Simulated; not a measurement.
# The cost of calculations on C4H9GaS

C4H9GaS has 15 atoms, and is taken here as neutral and with spin multiplicity 1. A run at the CCSD(T)/def2-SVP level (151 basis functions) needed 54 s, on 2 threads of an Intel Xeon at 2.7 GHz. Every run below took under a minute.

Neighbour distances include: Ga–S 2.71 Å, Ga–C 1.98 to 2.01 Å, C–S 1.87 Å, C–C 1.34 to 1.49 Å. Single points, run with an electronic-structure code. Hardware for each run: 2 threads of an Intel Xeon at 2.7 GHz.

| Method | Basis | Energy (hartree) | Correlation energy (hartree) | Wall time | Notes |
| --- | --- | --- | --- | --- | --- |
| MP2 | def2-TZVPP (340 functions) | −2478.61295 | −1.09358 | 18 s | 18 frozen orbitals |
| CCSD(T) | def2-SVP (151 functions) | −2477.96171 | −1.00070 | 54 s | 18 frozen orbitals |

No ratio is drawn from the two times, since the runs differ in settings.

Another geometry was used too. Neighbour distances include: Ga–S 2.60 Å, Ga–C 2.03 to 2.05 Å, C–S 1.87 Å, C–C 1.33 to 1.49 Å. Single point, run with an electronic-structure code. Settings: def2-SVP (151 functions); no search from other starts. r²SCAN-D4 took 3.6 s on 2 threads of an Intel Xeon at 2.7 GHz. Result: energy −2480.22784 hartree, HOMO–LUMO gap 4.50 eV.

The CCSD(T)/def2-SVP run was launched with `dft run input.yaml --threads 2 --pin off --max-ram 5220MiB --events-out events.jsonl --progress --plain --runs-dir runs`.

Times are wall-clock times, each measured once on a shared host, where other jobs can slow it. The times of the program are those of a development build of December 2026. Unless noted, its times include a search for a lower state from other starts. The results hold for the settings shown, and need not be converged.
